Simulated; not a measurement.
# What PBE and CCSD(T) cost for CH3GeNS

CH3GeNS has 7 atoms, and is taken here with a charge of +1 and with spin multiplicity 2. A run at the CCSD(T)/def2-TZVPP level (194 basis functions) took 12 s, on one NVIDIA H100 GPU and 2 threads of an AMD EPYC 7R13 (Zen 3). Every run below took under five minutes.

Neighbour distances: Ge–N 1.83 Å, C–S 1.57 Å, C–N 1.19 Å, Ge–H 1.53 Å. Single points, computed with an electronic-structure code. Settings: unrestricted.

| Method | Basis | Energy (hartree) | Correlation energy (hartree) | Wall time | Hardware | Notes |
| --- | --- | --- | --- | --- | --- | --- |
| PBE-D4 | def2-TZVPP (194 functions) | −2568.98004 | – | 20 s | 2 threads, AMD EPYC 7R13 (Zen 3) |  |
| r²SCAN-D4 | def2-TZVPP (194 functions) | −2569.48567 | – | 39 s | 2 threads, AMD EPYC 7R13 (Zen 3) |  |
| B3LYP-D4 | def2-TZVPP (194 functions) | −2569.64461 | – | 31 s | 2 threads, AMD EPYC 7R13 (Zen 3) |  |
| PBE0-D4 | def2-TZVPP (194 functions) | −2569.05953 | – | 25 s | 2 threads, AMD EPYC 7R13 (Zen 3) |  |
| ωB97M-V | def2-TZVPP (194 functions) | −2569.39302 | – | 64 s | 2 threads, AMD EPYC 7R13 (Zen 3) |  |
| B2PLYP | def2-TZVPP (194 functions) | −2569.00185 | – | 31 s | 2 threads, AMD EPYC 7R13 (Zen 3) | 16 frozen orbitals |
| MP2 | def2-QZVPP (363 functions) | −2567.78417 | −1.00629 | 14 s | 1 × NVIDIA H100 + 2 threads, AMD EPYC 7R13 (Zen 3) | 16 frozen orbitals |
| CCSD(T) | def2-TZVPP (194 functions) | −2567.50818 | −0.78795 | 12 s | 1 × NVIDIA H100 + 2 threads, AMD EPYC 7R13 (Zen 3) | 16 frozen orbitals |

No ratio to PBE-D4/def2-TZVPP is drawn for the higher levels, because of different hardware or settings or searches for a lower state. ⟨S²⟩ of the unrestricted determinant reaches 0.93, against 0.75 for a pure spin state.

The CCSD(T)/def2-TZVPP run was launched with `dft run in.yaml --threads 2 --pin off --events-out ev --progress --plain --max-ram 32768MiB --backend cuda --devices 0, --max-vram 18GiB`.

Each time is the wall time of a single run on a host shared with other jobs, which makes it rough. Other jobs may have used the GPU too. The program was a development build of December 2026, and later builds may differ in speed. Unless noted, its times include a search for a lower state from other starts. Results belong to these settings; their convergence is not shown here.
